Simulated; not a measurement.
AlOI at 2 levels of theory: results, times and hardware

The system is a crystal of composition AlOI. A relaxation of cell and atoms at the r²SCAN+rVV10 level (6 atoms, 8×8×8 k mesh) needed 48 s, on 2 threads of an Intel Xeon 6975P-C (Granite Rapids). Every run below took under a minute.

Starting cell: 6 atoms, space group R-3m, edges of 10.037 Å, angles of 20.4°, 17.85 Å³ per atom. Relaxation of cell and atoms, run with an electronic-structure code. Further output: fields on a grid. Settings: plane waves to 500 eV with PAW; an 8×8×8 k mesh; no spin polarisation. r²SCAN+rVV10 took 48 s on 2 threads of an Intel Xeon 6975P-C (Granite Rapids). Result: relaxed volume 17.91 Å³/atom, gap 1.44 eV.

Starting cell: 6 atoms, space group R-3m, edges of 8.212 Å, angles of 33.1°, 24.47 Å³ per atom. Relaxation of cell and atoms, computed with an electronic-structure code. Settings: plane waves to 420 eV with PAW; a 6×6×6 k mesh; no spin polarisation. PBEsol took 56 s on 2 threads of an Intel Xeon 6975P-C (Granite Rapids). Result: relaxed volume 17.85 Å³/atom, gap 0.95 eV.

The r²SCAN+rVV10 run was launched with:
    dft run input.yaml --threads 2 --pin off --max-ram 2211MiB --backend cpu --events-out ev --progress --plain --runs-dir out

Times are wall-clock times, each measured once on a shared host, where other jobs can slow it. The program was a development build of December 2026, and later builds may differ in speed. Gaps are read on the k mesh, which can miss the band edges. Results belong to these settings; their convergence is not shown here.
